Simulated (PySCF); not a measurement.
# PrNH6O3: results and run times by method

PrNH6O3 has 11 atoms, and is taken here with a charge of +1 and with spin multiplicity 1. A run at the TPSS level (116 basis functions) took 14 s in PySCF, on 2 threads of an Arm Neoverse V2, building on an earlier run.

Neighbour distances: Pr–O 2.02 Å, Pr–N 2.53 Å, O–H 0.96 Å, N–H 1.03 Å. Single points with forces, computed with PySCF 2.14.0. Settings: Pr lcecp-2-SVP with ECP47, O def2-SVP, H def2-SVP, N def2-SVP (116 functions); density fitting; one f electron in the core, outside the multiplicity; started from an earlier run. Each one ran with 2 threads of an Arm Neoverse V2.
- BP86: 8.8 s; energy −323.17731 hartree, HOMO–LUMO gap 5.95 eV
- TPSS: 14 s; energy −323.13167 hartree, HOMO–LUMO gap 6.16 eV

No ratio is drawn from the two times, because of a start from an earlier run.

The TPSS run was launched with `OMP_NUM_THREADS=2 python run.py`.

Times are wall-clock times, each measured once on a shared host, where other jobs can slow it. The results hold for the settings shown, and need not be converged.
